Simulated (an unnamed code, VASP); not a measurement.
# How long does HSE06 take for B32As31?

The system is a supercell of composition B32As31. A run at the HSE06 level (63 atoms, 1×1×1 shifted k mesh) took 50 s in the unnamed code, on one NVIDIA GB300 GPU and 8 threads of an Arm Neoverse V2.

Cell: 63 atoms, edges of 9.536 Å, angles of 90°, 13.76 Å³ per atom. Single point with forces, populations and analysis of states, run with the unnamed code. Settings: plane waves to 420 eV with PAW; a 1×1×1 shifted k mesh; spin-polarised; symmetry off. HSE06 took 50 s on one NVIDIA GB300 GPU and 8 threads of an Arm Neoverse V2. Result: largest force 0.059 eV/Å.

At one k point in this cell, the results of HSE06 may be off.

Cell: 63 atoms, edges of 9.536 Å, angles of 90°, 13.76 Å³ per atom. Its atoms' positions may differ from those above. Single point with forces, stress and populations, computed with VASP 6.6.1. Settings: plane waves to 420 eV with PAW (As, B); a 1×1×1 shifted k mesh; spin-polarised; symmetry off; PBEsol. Result: gap 0.24 eV, pressure 0.3 GPa, largest force 0.281 eV/Å, net moment 0.88 μB.

The HSE06 run was launched with `dft run in.yaml --threads 8 --pin off --max-ram 118750MiB --runs-dir r --events-out ev --progress --plain --backend cuda --devices 0,`.

Times are wall-clock times, each measured once on a shared host, where other jobs can slow it. Other jobs may have used the GPU too. The unnamed code was a development build of December 2026, and later builds may differ in speed. With spin, its times can include a search for a lower state. Gaps lie between the cell's highest filled and lowest empty level on the k mesh. The results hold for the settings shown, and need not be converged.
